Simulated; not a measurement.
In9P10H28 at 7 levels of theory: results, times and hardware

In9P10H28 has 47 atoms, and is taken here with a charge of +1 and with spin multiplicity 1. A run at the RPA@PBE/def2-SVP level (554 basis functions) took 19 s, on one NVIDIA H100 GPU and 2 threads of an AMD EPYC 7R13 (Zen 3), building on an earlier run. Every run below took under a minute.

Neighbour distances: In–P 2.52 to 2.69 Å, In–H 1.72 to 1.76 Å, P–H 1.43 to 1.44 Å. Single points, computed with an electronic-structure code. Settings: no search from other starts. Each run used one NVIDIA H100 GPU and 2 threads of an AMD EPYC 7R13 (Zen 3).

Method     Basis                     Energy (hartree)  Correlation energy (hartree)  HOMO–LUMO gap (eV)  Wall time  Notes
PBE-D4     def2-SVP (554 functions)  −5139.01222       –                             3.40                13 s       density fitting; core potential; started from an earlier run; also forces
r²SCAN-D4  def2-SVP (554 functions)  −5140.98396       –                             3.80                11 s       density fitting; core potential; started from an earlier run
HF         STO-3G (361 functions)    −54532.16039      –                             12.61               11 s
B3LYP-D4   def2-SVP (554 functions)  −5141.47685       –                             4.70                11 s       density fitting; core potential; started from an earlier run
PBE0-D4    def2-SVP (554 functions)  −5139.35775       –                             5.07                11 s       density fitting; core potential; started from an earlier run; also forces
MP2        def2-SVP (554 functions)  −5127.64395       −2.10372                      –                   13 s       86 frozen orbitals; core potential; started from an earlier run
RPA@PBE    def2-SVP (554 functions)  −5129.10490       −3.86913                      –                   19 s       86 frozen orbitals; core potential; started from an earlier run

No ratio to PBE-D4/def2-SVP is drawn for the higher levels, because of different settings or a start from an earlier run.

The RPA@PBE/def2-SVP run was launched with:
    dft run in.yaml --threads 2 --pin off --events-out ev --progress --plain --max-ram 32768MiB --backend cuda --devices 0, --max-vram 18GiB

Times are wall-clock times, each measured once on a host shared with other jobs, which makes it rough. Other jobs may have used the GPU too. The times of the program are those of a development build of December 2026. The results hold for the settings shown, and need not be converged.
